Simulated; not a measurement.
The cost of calculations on C2H6KSi

C2H6KSi (SMILES [KH][SiH]1CC1) has 10 atoms, and is taken here as neutral and with spin multiplicity 2. A run at the r²SCAN-D4/def2-SVP level (100 basis functions) needed 4.8 s, on 2 threads of an Arm Neoverse V1. Every run below took under ten seconds.

Neighbour distances include: K–Si 3.10 Å, Si–C 1.89 Å, C–C 1.54 Å, K–H 1.87 Å. Single points, run with an electronic-structure code. Settings: unrestricted. Hardware for each run: 2 threads of an Arm Neoverse V1.

Method     Basis                     Energy (hartree)  Wall time  Notes
r²SCAN-D4  def2-SVP (100 functions)  −968.75085        4.8 s      no search from other starts
HF         STO-3G (38 functions)     −956.78812        0.46 s

No cost ratio is given, since the runs differ in settings. ⟨S²⟩ of the unrestricted determinant reaches 0.95, against 0.75 for a pure spin state.

The r²SCAN-D4/def2-SVP run was launched with:
    dft run input.yaml --threads 2 --pin off --max-ram 4350MiB --events-out events.jsonl --progress --plain --runs-dir runs

Times are wall-clock times, each measured once on a shared host, where other jobs can slow it. The times of the program are those of a development build of December 2026. Unless noted, its times include a search for a lower state from other starts. Results belong to these settings; their convergence is not shown here.
